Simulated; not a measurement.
# TlSbO2 at 3 levels of theory: results, times and hardware

The system is a crystal of composition TlSbO2. A run at the HSE06 level (4 atoms, 6×6×4 k mesh) needed 14 min, on 1 thread of an Arm Neoverse V2.

Cell: 4 atoms, space group P4mm, edges of 3.829, 3.829 and 5.615 Å, angles of 90°, 20.58 Å³ per atom. Single points, computed with an electronic-structure code. Settings: plane waves to 420 eV with PAW; no spin polarisation. Each run used 1 thread of an Arm Neoverse V2.
- PBE (8×8×6 mesh; started from an earlier run; also analysis of states): 11 s; gap 1.50 eV
- PBEsol (8×8×6 mesh; also forces, stress, bands on a path, DOS, Bader charges, populations and fields on a grid): 71 s; gap 1.42 eV, pressure −3.4 GPa, largest force 0.318 eV/Å
- HSE06 (6×6×4 mesh; also forces, stress, bands on a path, DOS, populations and fields on a grid): 14 min; gap 2.31 eV, pressure −3.7 GPa, largest force 0.814 eV/Å

No ratio to PBE is drawn for HSE06, since the runs differ in settings.

The HSE06 run was launched with `dft run input.yaml --threads 1 --pin off --max-ram 2560MiB --backend cpu --events-out ev --progress --plain --runs-dir out`.

Each time is the wall time of a single run on a shared host, where other jobs can slow it. The program was a development build of December 2026, and later builds may differ in speed. Gaps are read on the k mesh, which can miss the band edges. The results hold for the settings shown, and need not be converged.
